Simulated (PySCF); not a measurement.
# The cost of calculations on C2H8N2Si

C2H8N2Si (SMILES C=N[SiH](C)N) has 13 atoms, and is taken here as neutral and with spin multiplicity 1. A run at the PBE0/def2-SVP level (114 basis functions) needed 2.2 min in PySCF, on 1 thread of an Intel Xeon at 2.5 GHz (Skylake/Cascade Lake). Every run below took under five minutes.

Neighbour distances include: Si–N 1.73 Å, Si–C 1.90 Å, C–N 1.25 Å, Si–H 1.46 Å. Single points with forces, computed with PySCF 2.14.0. Hardware for each run: 1 thread of an Intel Xeon at 2.5 GHz (Skylake/Cascade Lake).
- HF (def2-SVP, 114 functions): 38 s; energy −478.02336 hartree, HOMO–LUMO gap 14.18 eV, dipole 2.36 D
- B3LYP (6-31G*, 95 functions; Cartesian functions): 95 s; energy −480.04798 hartree, HOMO–LUMO gap 5.96 eV, dipole 2.23 D
- PBE0 (def2-SVP, 114 functions): 2.2 min; energy −479.46404 hartree, HOMO–LUMO gap 6.29 eV, dipole 2.20 D

No ratio to HF/def2-SVP is drawn for B3LYP/6-31G* or PBE0/def2-SVP, because of different settings or possibly different loads on the hosts.

The PBE0/def2-SVP run was launched with `OMP_NUM_THREADS=1 python run.py`.

Times are wall-clock times, each measured once on a host shared with other jobs, which makes it rough. The results hold for the settings shown, and need not be converged.
